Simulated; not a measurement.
What HF and r²SCAN cost for SiPH3Se

SiPH3Se (SMILES [SiH2]P=[SeH+]) has 6 atoms, and is taken here with a charge of +1 and with spin multiplicity 2. A run at the r²SCAN-D4/def2-SVP level (83 basis functions) finished in 4.2 s, on 1 thread of an Arm Neoverse V1.

Neighbour distances: P–Se 2.22 Å, Si–P 2.18 Å, Se–H 1.46 Å, Si–H 1.45 to 1.47 Å. Single points, run with an electronic-structure code. Settings: unrestricted. Each one ran with 1 thread of an Arm Neoverse V1.

Method     Basis                    Energy (hartree)  Wall time  Notes
r²SCAN-D4  def2-SVP (83 functions)  −3033.33296       4.2 s      no search from other starts
HF         STO-3G (39 functions)    −2997.59595       0.87 s

No ratio is drawn from the two times, since the runs differ in settings.

The r²SCAN-D4/def2-SVP run was launched with:
    dft run input.yaml --threads 1 --pin off --max-ram 2610MiB --events-out events.jsonl --progress --plain --runs-dir runs

Times are wall-clock times, each measured once on a host shared with other jobs, which makes it rough. The times of the program are those of a development build of December 2026. Unless noted, its times include a search for a lower state from other starts. The results hold for the settings shown, and need not be converged.
